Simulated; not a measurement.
What PBE and CCSDT(Q) cost for BSi2H

BSi2H has 4 atoms, and is taken here with a charge of +1 and with spin multiplicity 2. A run at the CCSDT(Q)/cc-pVDZ level (55 basis functions) took 2.7 min, on 1 thread of an Arm Neoverse V1. Every run below took under five minutes.

Neighbour distances: Si–Si 2.17 Å, B–Si 1.94 to 1.95 Å, Si–H 1.49 Å. Single points, computed with an electronic-structure code. Settings: cc-pVDZ (55 functions). Hardware for each run: 1 thread of an Arm Neoverse V1.

Method          Energy (hartree)  Correlation energy (hartree)  Wall time  Notes
LDA             −601.36998        –                             4.1 s      unrestricted
PBE             −603.64218        –                             9.0 s      unrestricted
r²SCAN          −603.90132        –                             18 s       unrestricted
HF              −602.68552        –                             4.1 s      unrestricted
B3LYP           −604.00497        –                             4.2 s      unrestricted
HSE06           −603.67749        –                             5.0 s      unrestricted
ωB97M-V         −603.91664        –                             19 s       unrestricted
B2PLYP          −603.69093        –                             8.0 s      11 frozen orbitals; unrestricted
MP2             −602.89830        −0.21278                      13 s       11 frozen orbitals; unrestricted; also forces
RPA@PBE         −603.08451        −0.43083                      14 s       11 frozen orbitals; unrestricted
SC-NEVPT2(9,9)  −602.91750        –                             13 s       frozen core; restricted open-shell
CCSD(T)         −602.96018        −0.27466                      26 s       11 frozen orbitals; unrestricted
CCSDT(Q)        −602.96535        −0.27983                      2.7 min    11 frozen orbitals; unrestricted

No ratio to PBE is drawn for the higher levels, because of different settings or searches for a lower state. ⟨S²⟩ of the unrestricted determinant reaches 1.21, against 0.75 for a pure spin state. CCSDT(Q) lies 5.17 millihartree below CCSD(T). The T1 diagnostic reaches 0.094, so coupled cluster is less dependable here than usual.

The CCSDT(Q) run was launched with:
    dft run in.yaml --threads 1 --pin off --events-out ev --progress --plain --max-ram 2393MiB

Each time is the wall time of a single run on a host shared with other jobs, which makes it rough. The program was a development build of December 2026, and later builds may differ in speed. Unless noted, its times include a search for a lower state from other starts. Results belong to these settings; their convergence is not shown here.
